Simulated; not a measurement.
# Ga7P7 at 8 levels of theory: results, times and hardware

Ga7P7 has 14 atoms, and is taken here as neutral and with spin multiplicity 1. A run at the RPA@PBE/def2-SVP level (350 basis functions) finished in 6.5 s, on one NVIDIA H100 GPU and 2 threads of an AMD EPYC 7R13 (Zen 3), building on an earlier run. Every run below took under a minute.

Neighbour distances: Ga–Ga 2.79 to 2.99 Å, Ga–P 2.18 to 2.70 Å, P–P 2.30 Å. Single points, run with an electronic-structure code. Settings: no search from other starts. Hardware for each run: one NVIDIA H100 GPU and 2 threads of an AMD EPYC 7R13 (Zen 3).

| Method | Basis | Energy (hartree) | Correlation energy (hartree) | HOMO–LUMO gap (eV) | Dipole (D) | Wall time | Notes |
| --- | --- | --- | --- | --- | --- | --- | --- |
| PBE-D4 | def2-SVP (350 functions) | −15858.27349 | – | 1.66 | – | 3.1 s | started from an earlier run |
| r²SCAN-D4 | def2-TZVP (595 functions) | −15863.62564 | – | 1.91 | – | 5.0 s | density fitting; started from an earlier run |
| HF | 6-31G (280 functions) | −15845.49947 | – | 6.94 | – | 4.1 s |  |
| B3LYP-D4 | 6-31G (280 functions) | −15861.59607 | – | 2.60 | – | 5.5 s |  |
| PBE0-D4 | def2-SVP (350 functions) | −15858.70953 | – | 3.03 | – | 4.5 s | started from an earlier run |
| ωB97M-V | def2-mTZVP (406 functions) | −15862.93885 | – | – | 5.75 | 10 s | density fitting; also forces |
| MP2 | def2-SVP (350 functions) | −15847.91741 | −2.29040 | – | – | 5.0 s | 98 frozen orbitals; started from an earlier run |
| RPA@PBE | def2-SVP (350 functions) | −15848.72139 | −3.33148 | – | – | 6.5 s | 98 frozen orbitals; started from an earlier run |

No ratio to PBE-D4/def2-SVP is drawn for the higher levels, because of different settings or a start from an earlier run.

The RPA@PBE/def2-SVP run was launched with `dft run in.yaml --threads 2 --pin off --events-out ev --progress --plain --max-ram 22528MiB --backend cuda --devices 0, --max-vram 18GiB`.

Times are wall-clock times, each measured once on a host shared with other jobs, which makes it rough. Other jobs may have used the GPU too. The program was a development build of December 2026, and later builds may differ in speed. The results hold for the settings shown, and need not be converged.
